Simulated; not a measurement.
# C8H5MoO3 at 3 levels of theory: results, times and hardware

C8H5MoO3 has 17 atoms, and is taken here as neutral and with spin multiplicity 2. A run at the PBE0-D4/def2-SVP level (210 basis functions) took 31 s, on 4 threads of an Intel Xeon 6975P-C (Granite Rapids). Every run below took under a minute.

Neighbour distances: Mo–C 1.93 to 2.41 Å, C–O 1.18 Å, C–C 1.42 to 1.43 Å, C–H 1.09 Å. Single points, computed with an electronic-structure code. Settings: def2-SVP (210 functions); unrestricted; no search from other starts; core potential. Each one ran with 4 threads of an Intel Xeon 6975P-C (Granite Rapids).
- PBE-D4 (started from an earlier run): 11 s; energy −600.86761 hartree
- r²SCAN-D4 (started from an earlier run): 31 s; energy −601.17056 hartree
- PBE0-D4: 31 s; energy −600.81056 hartree

No ratio to PBE-D4 is drawn for r²SCAN-D4 or PBE0-D4, because of different settings or a start from an earlier run.

The PBE0-D4 run was launched with `dft run in.yaml --threads 4 --pin off --events-out ev --progress --plain --max-ram 6963MiB`.

Times are wall-clock times, each measured once on a host shared with other jobs, which makes it rough. The program was a development build of December 2026, and later builds may differ in speed. The results hold for the settings shown, and need not be converged.
